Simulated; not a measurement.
# Timings for GeSi2: PBE, CCSD(T) and more

GeSi2 has 3 atoms, and is taken here with a charge of −1 and with spin multiplicity 2. A run at the CCSD(T)/def2-TZVPD level (140 basis functions) took 14 s, on 4 threads of an Arm Neoverse V2, building on an earlier run. Every run below took under a minute.

Neighbour distances: Ge–Si 2.24 to 2.87 Å, Si–Si 2.17 Å. Single points, computed with an electronic-structure code. Settings: def2-TZVPD (140 functions); unrestricted. Each one ran with 4 threads of an Arm Neoverse V2.

| Method | Energy (hartree) | Correlation energy (hartree) | Wall time | Notes |
| --- | --- | --- | --- | --- |
| PBE-D4 | −2655.40039 | – | 1.8 s | no search from other starts; started from an earlier run |
| r²SCAN-D4 | −2655.92976 | – | 4.9 s | no search from other starts; started from an earlier run |
| PBE0-D4 | −2655.49158 | – | 4.9 s |  |
| CCSD(T) | −2653.69016 | −0.49407 | 14 s | 19 frozen orbitals; no search from other starts; started from an earlier run |

No ratio to PBE-D4 is drawn for r²SCAN-D4, PBE0-D4 or CCSD(T), because of different settings or a start from an earlier run. The highest filled level lies above zero in at least one run, where the extra charge is then held only by the finite basis. ⟨S²⟩ of the unrestricted determinant reaches 1.02, against 0.75 for a pure spin state.

The CCSD(T) run was launched with `dft run in.yaml --threads 4 --pin off --events-out ev --progress --plain --max-ram 3916MiB`.

Times are wall-clock times, each measured once on a shared host, where other jobs can slow it. The program was a development build of December 2026, and later builds may differ in speed. Unless noted, its times include a search for a lower state from other starts. The results hold for the settings shown, and need not be converged.
